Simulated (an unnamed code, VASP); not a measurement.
# BeSi64 at 5 levels of theory: results, times and hardware

The system is a supercell of composition BeSi64. A run at the HSE06 level (65 atoms, 1×1×1 shifted k mesh) needed 56 s in the unnamed code, on one NVIDIA H100 GPU and 2 threads of an AMD EPYC 7R13 (Zen 3).

Cell: 65 atoms, edges of 10.866 Å, angles of 90°, 19.74 Å³ per atom. Single points with forces, populations and analysis of states, computed with the unnamed code. Settings: a 1×1×1 shifted k mesh; no spin polarisation; symmetry off. Each run used one NVIDIA H100 GPU and 2 threads of an AMD EPYC 7R13 (Zen 3).

| Method | Basis | Gap (eV) | Largest force (eV/Å) | Wall time |
| --- | --- | --- | --- | --- |
| LDA | PAW, 420 eV | 1.02 | 0.143 | 2.9 s |
| PBE | PAW, 420 eV | 1.12 | 0.085 | 3.3 s |
| r²SCAN | PAW, 500 eV | 1.31 | 0.282 | 6.8 s |
| HSE06 | PAW, 420 eV | 1.65 | 0.444 | 56 s |
| PBE0 | PAW, 420 eV | 2.32 | 0.474 | 26 s |

No ratio to PBE is drawn for r²SCAN, HSE06 or PBE0, because of different settings or a GPU on a shared host. The gap is 0.53 eV wider with HSE06 than with PBE.

Cell: 65 atoms, edges of 10.866 Å, angles of 90°, 19.74 Å³ per atom. Its atoms' positions may differ from those above. Single points with forces and stress, computed with VASP 6.6.1. Settings: a 1×1×1 shifted k mesh; no spin polarisation; symmetry off. Each one ran with 1 MPI rank on an Intel Xeon.

| Method | Basis | Gap (eV) | Pressure (GPa) | Largest force (eV/Å) | Notes |
| --- | --- | --- | --- | --- | --- |
| PBE | PAW (Be, Si), 400 eV | 1.12 | 2.0 | 0.095 |  |
| r²SCAN | PAW (Be, Si), 440 eV | 1.32 | 0.6 | 0.306 |  |
| HSE06 | PAW (Be, Si), 400 eV | 1.67 | 0.2 | 0.468 | PRECFOCK = Fast |

The gap is 0.55 eV wider with HSE06 than with PBE.

The HSE06 (unnamed code) run was launched with `dft run in.yaml --threads 2 --pin off --max-ram 30400MiB --runs-dir r --events-out ev --progress --plain --backend cuda --devices 0, --max-vram 18GiB`.

Each time is the wall time of a single run on a shared host, where other jobs can slow it. Other jobs may have used the GPU too. The times of the unnamed code are those of a development build of December 2026. Gaps lie between the cell's highest filled and lowest empty level on the k mesh. The results hold for the settings shown, and need not be converged.
